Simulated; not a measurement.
What PBE and HSE06 cost for TiAl16N16

The system is a supercell of composition TiAl16N16. A run at the HSE06 level (33 atoms, 1×1×1 shifted k mesh) took 17 s, on 8 threads of an Arm Neoverse V2. Every run below took under a minute.

Cell: 33 atoms, edges of 6.260, 6.260 and 10.035 Å, angles of 90°, 90° and 120°, 10.32 Å³ per atom. Single points with forces, computed with an electronic-structure code. Settings: no spin polarisation. Each one ran with 8 threads of an Arm Neoverse V2.

Method  Basis                         k mesh         Gap (eV)  Largest force (eV/Å)  Wall time
LDA     PAW (an earlier set), 420 eV  1×1×1 shifted  0.28      0.204                 1.4 s
PBE     PAW (an earlier set), 420 eV  2×2×2 shifted  none      0.822                 4.4 s
r²SCAN  PAW (an earlier set), 500 eV  1×1×1 shifted  0.57      0.345                 2.8 s
HSE06   PAW (an earlier set), 420 eV  1×1×1 shifted  1.55      0.270                 17 s

With matching settings and hardware, HSE06 took about 12 times as long as LDA. No ratio to LDA is drawn for r²SCAN, since the runs differ in settings. From LDA to HSE06 the gap goes from 0.28 to 1.55 eV. At one k point in this cell, the results of HSE06 may be off.

The HSE06 run was launched with:
    dft run input.yaml --threads 8 --pin off --max-ram 19783MiB --backend cpu --events-out ev --progress --plain --runs-dir out

Times are wall-clock times, each measured once on a host shared with other jobs, which makes it rough. The program was a development build of December 2026, and later builds may differ in speed. Gaps lie between the cell's highest filled and lowest empty level on the k mesh. The 1×1×1 and 2×2×2 meshes are coarse, and a denser one would cost more. Results belong to these settings; their convergence is not shown here.
